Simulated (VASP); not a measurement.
# What PBEsol and HSE06 cost for B16N16

The system is a slab of composition B16N16. A run at the HSE06 level (32 atoms, 3×4×1 k mesh) needed 49 min in VASP, on one NVIDIA H100 GPU and 1 MPI rank on an AMD EPYC 7R13 (Zen 3).

Cell: 32 atoms, edges of 4.203, 2.541 and 29.137 Å, angles of 90°. Single points with forces and stress, computed with VASP 6.6.1. Settings: plane waves to 520 eV with PAW (B, N); no spin polarisation.
- PBEsol (4×6×1 mesh; also fields on a grid): 18 min with 1 MPI rank on an Intel Xeon Platinum 8259CL (Cascade Lake); gap 3.72 eV, largest force 0.038 eV/Å
- HSE06 (3×4×1 mesh; PRECFOCK = Fast): 49 min on one NVIDIA H100 GPU and 1 MPI rank on an AMD EPYC 7R13 (Zen 3); gap 5.35 eV, largest force 0.170 eV/Å

No cost ratio is given, since the runs differ in hardware and settings. The time of HSE06 includes a first step with PBE, which took 2.1 min.

Each step of the HSE06 run was launched with `mpirun -np 1 vasp_std > vasp.out`.

Each time is the wall time of a single run on a shared host, where other jobs can slow it. Other jobs may have used the GPU too. Gaps lie between the cell's highest filled and lowest empty level on the k mesh. The results hold for the settings shown, and need not be converged.
